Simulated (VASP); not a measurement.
# CmTe: results and run times by method

The system is a crystal of composition CmTe. A run at the HSE06 level (2 atoms, 6×6×6 k mesh) finished in 2.8 h in VASP, with 1 MPI rank on an Intel Xeon (Emerald Rapids).

Cell: 2 atoms, space group Fm-3m, edges of 4.444 Å, angles of 60°, 31.02 Å³ per atom. Single points with populations, computed with VASP 6.6.1. Settings: a 6×6×6 k mesh; spin-polarised.
- PBE+U (plane waves to 500 eV with PAW (Cm, Te); U = 4 eV on Cm; also fields on a grid): 50 s with 1 MPI rank on an Intel Xeon; no gap, pressure 0.3 GPa, net moment 7.28 μB
- HSE06 (plane waves to 400 eV with PAW (Cm, Te)): 2.8 h with 1 MPI rank on an Intel Xeon (Emerald Rapids); no gap, pressure −1.4 GPa, net moment 7.26 μB

No ratio is drawn from the two times, since the runs differ in hardware and settings. The time of HSE06 includes a first step with PBE, which took 56 s.

Each step of the HSE06 run was launched with `mpirun -np 1 vasp_std > vasp.out`.

Each time is the wall time of a single run on a shared host, where other jobs can slow it. Some runs may not have reached the lowest state. Results belong to these settings; their convergence is not shown here.
